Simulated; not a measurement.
# The cost of calculations on GeN2H3F3

GeN2H3F3 (SMILES [NH3+][N-][Ge]([F])([F])[F]) has 9 atoms, and is taken here as neutral and with spin multiplicity 1. A run at the CCSD(T)/def2-SVP level (117 basis functions) took 13 s, on 2 threads of an Intel Xeon 6975P-C (Granite Rapids). Every run below took under a minute.

Neighbour distances: Ge–F 1.72 to 1.76 Å, Ge–N 1.77 Å, N–N 1.43 Å, N–H 1.03 to 1.04 Å. Single points, run with an electronic-structure code. Each one ran with 2 threads of an Intel Xeon 6975P-C (Granite Rapids).
- MP2 (def2-TZVPP, 245 functions; 14 frozen orbitals): 4.5 s; energy −2485.98244 hartree, correlation energy −1.42270 hartree
- CCSD(T) (def2-SVP, 117 functions; 14 frozen orbitals): 13 s; energy −2484.92765 hartree, correlation energy −1.16142 hartree

No ratio is drawn from the two times, since the runs differ in settings.

Another geometry was used too. Neighbour distances: Ge–F 1.72 to 1.83 Å, Ge–N 1.77 Å, N–N 1.45 Å, N–H 1.03 to 1.04 Å. Single point, run with an electronic-structure code. Settings: def2-SVP (117 functions); no search from other starts. r²SCAN-D4 took 1.1 s on 2 threads of an Intel Xeon 6975P-C (Granite Rapids). Result: energy −2487.10398 hartree, HOMO–LUMO gap 4.70 eV.

The CCSD(T)/def2-SVP run was launched with `dft run input.yaml --threads 2 --pin off --max-ram 4350MiB --events-out events.jsonl --progress --plain --runs-dir runs`.

Times are wall-clock times, each measured once on a host shared with other jobs, which makes it rough. The times of the program are those of a development build of December 2026. Unless noted, its times include a search for a lower state from other starts. Results belong to these settings; their convergence is not shown here.
